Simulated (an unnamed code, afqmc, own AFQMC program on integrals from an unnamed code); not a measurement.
# How long does CCSD(T) take for HfH3S3?

HfH3S3 has 7 atoms, and is taken here as neutral and with spin multiplicity 4, which need not be its ground state. A run at the CCSD(T)/def2-QZVPP level (381 basis functions) needed 6.0 min in the unnamed code, on one NVIDIA H100 GPU and 1 thread of an AMD EPYC 7R13 (Zen 3).

Neighbour distances: Hf–S 2.44 to 2.60 Å, S–H 1.36 to 1.37 Å. Single points, computed with the unnamed code. Settings: unrestricted; core potential. Each one ran with one NVIDIA H100 GPU and 1 thread of an AMD EPYC 7R13 (Zen 3).

| Method | Basis | Energy (hartree) | Correlation energy (hartree) | Wall time | Notes |
| --- | --- | --- | --- | --- | --- |
| PBE | def2-TZVP (169 functions) | −1243.94238 | – | 6.5 s |  |
| r²SCAN | def2-TZVP (169 functions) | −1244.38281 | – | 8.0 s |  |
| B3LYP | def2-TZVP (169 functions) | −1244.50404 | – | 6.0 s |  |
| PBE0 | def2-TZVP (169 functions) | −1244.00469 | – | 7.5 s |  |
| ωB97M-V | def2-TZVP (169 functions) | −1244.27202 | – | 11 s |  |
| B2PLYP | def2-TZVP (169 functions) | −1243.86793 | – | 8.5 s | 19 frozen orbitals |
| CCSD(T) | def2-TZVPP (224 functions) | −1242.58471 | −0.70182 | 30 s | 19 frozen orbitals |
| CCSD(T) | def2-QZVPP (381 functions) | −1242.66841 | −0.75096 | 6.0 min | 19 frozen orbitals |

No ratio to PBE/def2-TZVP is drawn for the higher levels, because of different settings or searches for a lower state.

The geometry is the same as above. Single point, run with afqmc (an in-house AFQMC program). Settings: def2-SVP (101 functions); unrestricted; 25 correlated electrons; integrals made beforehand. AFQMC/CISD (phaseless, with the CISD trial state; statistical error 0.29 millihartree) result: energy −1241.98085 hartree.

The CCSD(T)/def2-QZVPP run was launched with `dft run in.yaml --threads 1 --pin off --events-out ev --progress --plain --max-ram 24576MiB --backend cuda --devices 0, --max-vram 18GiB`.

Each time is the wall time of a single run on a shared host, where other jobs can slow it. Other jobs may have used the GPU too. The unnamed code was a development build of December 2026, and later builds may differ in speed. Unless noted, its times include a search for a lower state from other starts. The results hold for the settings shown, and need not be converged.
